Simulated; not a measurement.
# The cost of calculations on CH2AlClSi

CH2AlClSi has 6 atoms, and is taken here as neutral and with spin multiplicity 1. A run at the CCSD(T)/def2-TZVPP level (185 basis functions) finished in 31 s, on 2 threads of an Intel Xeon Platinum 8375C (Ice Lake). Every run below took under a minute.

Neighbour distances include: Al–Cl 2.66 Å, Al–Si 2.81 Å, Si–C 1.68 Å, Al–C 1.79 Å. Single points, run with an electronic-structure code. Settings: def2-TZVPP (185 functions). Each run used 2 threads of an Intel Xeon Platinum 8375C (Ice Lake).

| Method | Energy (hartree) | Correlation energy (hartree) | HOMO–LUMO gap (eV) | Wall time | Notes |
| --- | --- | --- | --- | --- | --- |
| PBE-D4 | −1030.84726 | – | – | 2.2 s |  |
| r²SCAN-D4 | −1031.25349 | – | – | 4.1 s |  |
| B3LYP-D4 | −1031.42933 | – | – | 3.8 s |  |
| PBE0-D4 | −1030.92706 | – | 4.87 | 3.2 s |  |
| ωB97M-V | −1031.29112 | – | – | 7.0 s |  |
| CCSD(T) | −1029.90781 | −0.60601 | – | 31 s | 16 frozen orbitals |

With matching settings and hardware, r²SCAN-D4 took about 1.8 times as long as PBE-D4, ωB97M-V about 3.2 times and CCSD(T) about 14 times.

The CCSD(T) run was launched with `dft run in.yaml --threads 2 --pin off --events-out ev --progress --plain --max-ram 4352MiB`.

Each time is the wall time of a single run on a host shared with other jobs, which makes it rough. The times of the program are those of a development build of December 2026. Unless noted, its times include a search for a lower state from other starts. Results belong to these settings; their convergence is not shown here.
